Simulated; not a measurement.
# CH5GaSe: results and run times by method

CH5GaSe (SMILES C[Se][GaH2]) has 8 atoms, and is taken here as neutral and with spin multiplicity 3, which need not be its ground state. A run at the BHLYP-D3(BJ)/STO-3G level (46 basis functions) finished in 26 s, on 4 threads of an Arm Neoverse V1. Every run below took under a minute.

Neighbour distances: Ga–Se 2.31 Å, C–Se 1.96 Å, Ga–H 1.56 to 1.57 Å, C–H 1.09 Å. Single point with forces, run with an electronic-structure code. Settings: STO-3G (46 functions); unrestricted. BHLYP-D3(BJ) took 26 s on 4 threads of an Arm Neoverse V1. Result: energy −4317.89894 hartree, dipole 1.47 D.

Another geometry was used too. Neighbour distances: Ga–Se 2.33 Å, C–Se 1.98 Å, Ga–H 1.57 to 1.59 Å, C–H 1.09 Å. Single point, run with an electronic-structure code. Settings: def2-SVP (103 functions); unrestricted; no search from other starts. r²SCAN-D4 took 5.7 s on 2 threads of an Arm Neoverse V1. Result: energy −4366.78441 hartree.

The BHLYP-D3(BJ)/STO-3G run was launched with `dft run in.yaml --threads 4 --pin off --events-out ev --progress --plain --max-ram 10444MiB`.

Each time is the wall time of a single run on a shared host, where other jobs can slow it. The times of the program are those of a development build of December 2026. Unless noted, its times include a search for a lower state from other starts. The results hold for the settings shown, and need not be converged.
